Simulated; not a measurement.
The cost of calculations on C3H11AlGeO

C3H11AlGeO has 17 atoms, and is taken here as neutral and with spin multiplicity 1. A run at the CCSD(T)/def2-SVP level (161 basis functions) needed 74 s, on 2 threads of an Arm Neoverse V2.

Neighbour distances include: Al–Ge 2.49 Å, Al–O 1.97 Å, Al–C 1.96 to 1.97 Å, C–O 1.42 to 1.49 Å. Single points, run with an electronic-structure code. Each one ran with 2 threads of an Arm Neoverse V2.

Method   Basis                       Energy (hartree)  Correlation energy (hartree)  Wall time  Notes
MP2      def2-TZVPP (368 functions)  −2513.33503       −1.11128                      17 s       18 frozen orbitals
CCSD(T)  def2-SVP (161 functions)    −2512.66791       −1.01348                      74 s       18 frozen orbitals

No cost ratio is given, since the runs differ in settings.

Another geometry was used too. Neighbour distances include: Al–Ge 2.44 Å, Al–O 1.86 Å, Al–C 1.99 to 2.00 Å, C–O 1.41 to 1.49 Å. Single point, run with an electronic-structure code. Settings: def2-SVP (161 functions); no search from other starts. r²SCAN-D4 took 3.9 s on 2 threads of an Arm Neoverse V2. Result: energy −2514.94417 hartree, HOMO–LUMO gap 5.45 eV.

The CCSD(T)/def2-SVP run was launched with:
    dft run input.yaml --threads 2 --pin off --max-ram 5220MiB --events-out events.jsonl --progress --plain --runs-dir runs

Times are wall-clock times, each measured once on a host shared with other jobs, which makes it rough. The program was a development build of December 2026, and later builds may differ in speed. Unless noted, its times include a search for a lower state from other starts. The results hold for the settings shown, and need not be converged.
